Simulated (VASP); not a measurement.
# How long does HSE06 take for NdSb?

The system is a crystal of composition NdSb. A run at the HSE06 level (2 atoms, 4×4×4 k mesh) needed 72 min in VASP, with 1 MPI rank on an AMD EPYC (Zen 3).

Cell: 2 atoms, space group Fm-3m, edges of 4.482 Å, angles of 60°, 31.82 Å³ per atom. Single points, run with VASP 6.6.1.

| Method | Basis | k mesh | Gap (eV) | Pressure (GPa) | Net moment (μB) | Wall time | Hardware | Notes |
| --- | --- | --- | --- | --- | --- | --- | --- | --- |
| PBE | PAW (Nd, Sb), 600 eV | 7×7×7 | none | 2.3 | 3.03 | 1.9 min | 1 MPI rank, Intel Xeon Platinum 8375C (Ice Lake) | spin-polarised; also populations |
| PBEsol | PAW (Nd, Sb), 600 eV | 6×6×6 | none | −3.4 | – | 27 s | 1 MPI rank, Intel Xeon Platinum 8375C (Ice Lake) | no spin polarisation |
| r²SCAN | PAW (Nd, Sb), 800 eV | 6×6×6 | none | 2.5 | 3.03 | 5.9 min | 1 MPI rank, AMD EPYC (Zen 5) | spin-polarised; also populations |
| HSE06 | PAW (Nd, Sb), 520 eV | 4×4×4 | none | 1.2 | 3.08 | 72 min | 1 MPI rank, AMD EPYC (Zen 3) | spin-polarised; also populations |
| PBE0 | PAW (Nd, Sb), 520 eV | 4×4×4 | none | 1.2 | 3.09 | 43 min | 1 MPI rank, AMD EPYC (Zen 5) | spin-polarised; also populations and fields on a grid |

No ratio to PBE is drawn for r²SCAN, HSE06 or PBE0, since the runs differ in hardware and settings. The times of r²SCAN, HSE06 and PBE0 include a first step with PBE, which took 1.9 min, 77 s and 37 s.

Each step of the HSE06 run was launched with `mpirun -np 1 vasp_std > vasp.out`.

Each time is the wall time of a single run on a host shared with other jobs, which makes it rough. Some runs may not have reached the lowest state. Results belong to these settings; their convergence is not shown here.
